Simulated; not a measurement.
# The cost of calculations on B10

B10 (SMILES [B][B][B][B][B][B][B][B][B][B]) has 10 atoms, and is taken here as neutral and with spin multiplicity 1. A run at the RPA@PBE/def2-TZVPP level (310 basis functions) needed 62 s, on 4 threads of an Arm Neoverse V2. Every run below took under five minutes.

Neighbour distances: B–B 1.53 to 1.67 Å. Single points, computed with an electronic-structure code. Hardware for each run: 4 threads of an Arm Neoverse V2.

| Method | Basis | Energy (hartree) | Correlation energy (hartree) | HOMO–LUMO gap (eV) | Dipole (D) | Wall time | Notes |
| --- | --- | --- | --- | --- | --- | --- | --- |
| LDA | def2-TZVPP (310 functions) | −245.11643 | – | 0.02 | – | 15 s |  |
| BLYP-D4 | def2-TZVPP (310 functions) | −247.87183 | – | 0.09 | – | 18 s |  |
| B97M-V | def2-TZVPP (310 functions) | −248.04695 | – | 0.22 | – | 40 s |  |
| r²SCAN-D4 | def2-TZVPP (310 functions) | −247.72020 | – | 0.16 | 1.20 | 32 s | also forces |
| HF | 6-31G* (140 functions) | −246.09088 | – | – | – | 28 s |  |
| HSE06-D4 | def2-TZVPP (310 functions) | −247.49257 | – | 0.59 | – | 29 s |  |
| PBE0-D4 | def2-TZVPP (310 functions) | −247.50174 | – | 1.23 | – | 25 s |  |
| ωB97X-V | def2-TZVPP (310 functions) | −247.73242 | – | 5.24 | – | 63 s |  |
| PBE-QIDH | def2-TZVPP (310 functions) | −247.38244 | – | – | – | 79 s | 10 frozen orbitals |
| MP2 | def2-TZVPP (310 functions) | −246.96968 | −0.78640 | – | – | 1.9 min | 10 frozen orbitals |
| RPA@PBE | def2-TZVPP (310 functions) | −247.67395 | −1.71648 | – | – | 62 s | 10 frozen orbitals |

On like hardware and at like settings, PBE-QIDH/def2-TZVPP took about 5.4 times as long as LDA/def2-TZVPP, MP2/def2-TZVPP about 7.7 times and RPA@PBE/def2-TZVPP about 4.3 times. No ratio to LDA/def2-TZVPP is drawn for r²SCAN-D4/def2-TZVPP, since the runs differ in settings.

The RPA@PBE/def2-TZVPP run was launched with `dft run in.yaml --threads 4 --pin off --events-out ev --progress --plain --max-ram 10444MiB`.

Times are wall-clock times, each measured once on a shared host, where other jobs can slow it. The times of the program are those of a development build of December 2026. Unless noted, its times include a search for a lower state from other starts. Results belong to these settings; their convergence is not shown here.
